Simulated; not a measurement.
# The cost of calculations on SiAsH4

SiAsH4 has 6 atoms, and is taken here as neutral and with spin multiplicity 4, which need not be its ground state. A run at the CCSDT(Q)/cc-pVDZ level (65 basis functions) finished in 1.9 min, on 1 thread of an Arm Neoverse V2. Every run below took under five minutes.

Neighbour distances: Si–As 2.36 Å, As–H 1.52 Å, Si–H 1.49 Å. Single points, run with an electronic-structure code.

| Method | Basis | Energy (hartree) | Correlation energy (hartree) | Wall time | Hardware | Notes |
| --- | --- | --- | --- | --- | --- | --- |
| BLYP | cc-pVDZ (65 functions) | −2527.49818 | – | 29 s | 1 thread, Arm Neoverse V2 | unrestricted |
| PBE | cc-pVDZ (65 functions) | −2526.97748 | – | 22 s | 1 thread, Arm Neoverse V2 | unrestricted |
| r²SCAN | cc-pVDZ (65 functions) | −2527.43357 | – | 62 s | 1 thread, Arm Neoverse V2 | unrestricted |
| HF | cc-pVDZ (65 functions) | −2525.18503 | – | 7.5 s | 1 thread, Arm Neoverse V2 | unrestricted |
| B3LYP | cc-pVDZ (65 functions) | −2527.52999 | – | 18 s | 1 thread, Arm Neoverse V2 | unrestricted |
| HSE06 | cc-pVDZ (65 functions) | −2527.06960 | – | 21 s | 1 thread, Arm Neoverse V2 | unrestricted |
| PBE0 | cc-pVDZ (65 functions) | −2527.07448 | – | 16 s | 1 thread, Arm Neoverse V2 | unrestricted |
| B2PLYP | cc-pVDZ (65 functions) | −2526.90335 | – | 23 s | 1 thread, Arm Neoverse V2 | 19 frozen orbitals; unrestricted |
| MP2 | 6-31G (50 functions) | −2525.03338 | −0.24282 | 6.0 s | 1 thread, Arm Neoverse V2 | 14 frozen orbitals; restricted open-shell |
| RPA@PBE | cc-pVDZ (65 functions) | −2525.54353 | −0.39811 | 32 s | 1 thread, Arm Neoverse V2 | 19 frozen orbitals; unrestricted |
| CCSD(T) | cc-pVDZ (65 functions) | −2525.41658 | −0.23155 | 31 s | 1 thread, Arm Neoverse V2 | 19 frozen orbitals; unrestricted |
| CCSD(T) | cc-pVTZ (133 functions) | −2525.56495 | −0.28454 | 13 s | 1 × NVIDIA H100 + 2 threads, AMD EPYC 7R13 (Zen 3) | 19 frozen orbitals; unrestricted; also forces |
| CCSDT(Q) | cc-pVDZ (65 functions) | −2525.41856 | −0.23352 | 1.9 min | 1 thread, Arm Neoverse V2 | 19 frozen orbitals; unrestricted |

No ratio to PBE/cc-pVDZ is drawn for the higher levels, because of different hardware or settings or searches for a lower state. CCSDT(Q)/cc-pVDZ lies 1.98 millihartree below CCSD(T)/cc-pVDZ.

The CCSDT(Q)/cc-pVDZ run was launched with `dft run in.yaml --threads 1 --pin off --events-out ev --progress --plain --max-ram 2393MiB`.

Times are wall-clock times, each measured once on a shared host, where other jobs can slow it. Other jobs may have used the GPU too. The times of the program are those of a development build of December 2026. Unless noted, its times include a search for a lower state from other starts. The results hold for the settings shown, and need not be converged.
